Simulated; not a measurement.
# WO4 at 7 levels of theory: results, times and hardware

WO4 has 5 atoms, and is taken here with a charge of −1 and with spin multiplicity 4, which need not be its ground state. A run at the CCSD(T)/def2-SVPD level (127 basis functions) took 90 s, on 4 threads of an AMD EPYC 7B13 (Zen 3), building on an earlier run.

Neighbour distances: W–O 1.77 to 1.99 Å. Single points, run with an electronic-structure code. Settings: unrestricted; no search from other starts; core potential; started from an earlier run. Each run used 4 threads of an AMD EPYC 7B13 (Zen 3).

| Method | Basis | Energy (hartree) | Correlation energy (hartree) | Wall time | Notes |
| --- | --- | --- | --- | --- | --- |
| PBE-D4 | def2-TZVPD (203 functions) | −367.99183 | – | 3.3 s |  |
| r²SCAN-D4 | def2-TZVPD (203 functions) | −368.13047 | – | 13 s |  |
| HF | def2-TZVPD (203 functions) | −366.04274 | – | 8.0 s |  |
| PBE0-D4 | def2-TZVPD (203 functions) | −367.88004 | – | 10 s |  |
| ωB97M-V | def2-TZVPD (203 functions) | −368.03041 | – | 29 s |  |
| MP2 | def2-TZVPD (203 functions) | −367.33107 | −1.28833 | 6.5 s | 4 frozen orbitals |
| CCSD(T) | def2-SVPD (127 functions) | −366.78313 | −1.12390 | 90 s | 4 frozen orbitals |

No ratio to PBE-D4/def2-TZVPD is drawn for the higher levels, because of different settings or a start from an earlier run. The highest filled level lies above zero in at least one run, where the extra charge is then held only by the finite basis. The T1 diagnostic reaches 0.070, so coupled cluster is less dependable here than usual.

The CCSD(T)/def2-SVPD run was launched with `dft run in.yaml --threads 4 --pin off --events-out ev --progress --plain --max-ram 4787MiB`.

Each time is the wall time of a single run on a host shared with other jobs, which makes it rough. The times of the program are those of a development build of December 2026. Results belong to these settings; their convergence is not shown here.
